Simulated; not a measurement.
# The cost of calculations on SnSi2NH

SnSi2NH (SMILES N1=[Si]=[Sn]=[SiH]1) has 5 atoms, and is taken here as neutral and with spin multiplicity 3, which need not be its ground state. A run at the r²SCAN-D4/def2-SVP level (81 basis functions) took 1.4 s, on 2 threads of an Intel Xeon 6975P-C (Granite Rapids). Every run below took under ten seconds.

Neighbour distances: Sn–Si 2.52 to 2.76 Å, Si–N 1.68 to 1.70 Å, Si–H 1.47 Å. Single points, computed with an electronic-structure code. Settings: unrestricted. Each one ran with 2 threads of an Intel Xeon 6975P-C (Granite Rapids).

| Method | Basis | Energy (hartree) | Wall time | Notes |
| --- | --- | --- | --- | --- |
| r²SCAN-D4 | def2-SVP (81 functions) | −848.36102 | 1.4 s | no search from other starts; core potential |
| HF | STO-3G (51 functions) | −6588.70966 | 4.2 s |  |

No ratio is drawn from the two times, since the runs differ in settings. ⟨S²⟩ of the unrestricted determinant reaches 2.30, against 2.00 for a pure spin state.

The r²SCAN-D4/def2-SVP run was launched with `dft run input.yaml --threads 2 --pin off --max-ram 4350MiB --events-out events.jsonl --progress --plain --runs-dir runs`.

Times are wall-clock times, each measured once on a shared host, where other jobs can slow it. The times of the program are those of a development build of December 2026. Unless noted, its times include a search for a lower state from other starts. Results belong to these settings; their convergence is not shown here.
